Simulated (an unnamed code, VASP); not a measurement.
# Timings for VH2: PBE and r²SCAN

The system is a crystal of composition VH2. A run at the r²SCAN level (6 atoms, 4×4×8 k mesh) finished in 19 s in the unnamed code, on 1 thread of an Arm Neoverse V2.

Cell: 6 atoms, space group P4_2/mnm, edges of 3.967, 3.967 and 2.555 Å, angles of 90°, 6.70 Å³ per atom. Single points with forces, stress and populations, computed with the unnamed code. Settings: a 4×4×8 k mesh; spin-polarised.

| Method | Basis | Gap (eV) | Pressure (GPa) | Largest force (eV/Å) | Net moment (μB) | Wall time | Hardware |
| --- | --- | --- | --- | --- | --- | --- | --- |
| PBE | PAW, 420 eV | none | 17.8 | 0.396 | 0.90 | 7.8 s | 1 thread, Arm Neoverse V1 |
| r²SCAN | PAW, 500 eV | none | 17.7 | 0.431 | 1.17 | 19 s | 1 thread, Arm Neoverse V2 |

No cost ratio is given, since the runs differ in hardware and settings.

The starting cell is the same as above. Relaxation of cell and atoms, computed with VASP 6.6.1. Further output: populations. Settings: plane waves to 550 eV with PAW (H, V_sv); a 4×4×6 k mesh; spin-polarised. r²SCAN result: relaxed volume 7.70 Å³/atom, no gap, net moment 1.93 μB.

r²SCAN includes a first relaxation with PBE.

The r²SCAN (unnamed code) run was launched with `dft run input.yaml --threads 1 --pin off --max-ram 3072MiB --backend cpu --events-out ev --progress --plain --runs-dir out`.

Times are wall-clock times, each measured once on a host shared with other jobs, which makes it rough. The times of the unnamed code are those of a development build of December 2026. Some runs may not have reached the lowest state. Results belong to these settings; their convergence is not shown here.
